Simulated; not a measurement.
How long does B3LYP take for AlSiH6OCl?

AlSiH6OCl has 10 atoms, and is taken here as neutral and with spin multiplicity 1. A geometry optimisation at the B3LYP/def2-SVP level (98 basis functions) finished in 32 s, on 2 threads of an Intel Xeon Platinum 8488C (Sapphire Rapids).

Neighbour distances at the start include: Si–Cl 2.12 Å, Al–O 1.72 Å, Si–H 1.48 to 1.49 Å, Al–H 1.58 to 1.59 Å. No bond of normal length joins SiH3Cl and AlH3O, which come within 2.57 Å. Geometry optimisation, run with an electronic-structure code. Settings: def2-SVP (98 functions). B3LYP took 32 s on 2 threads of an Intel Xeon Platinum 8488C (Sapphire Rapids). Result: energy −1070.71220 hartree, dipole 0.40 D.

Neighbour distances at the start include: Si–Cl 2.12 Å, Al–O 1.73 Å, Si–H 1.50 Å, Al–H 1.60 Å. No bond of normal length joins SiH3Cl and AlH3O, which come within 2.57 Å. Geometry optimisation, run with an electronic-structure code. Settings: def2-SVP (98 functions). PBE took 71 s on 2 threads of an Arm Neoverse V1. Result: energy −1070.07138 hartree, dipole 0.34 D.

The B3LYP run was launched with:
    dft run input.yaml --threads 2 --pin off --max-ram 3072MiB --backend cpu --events-out ev --progress --plain --runs-dir out

Each time is the wall time of a single run on a shared host, where other jobs can slow it. The times of the program are those of a development build of December 2026. Unless noted, its times include a search for a lower state from other starts. Results belong to these settings; their convergence is not shown here.
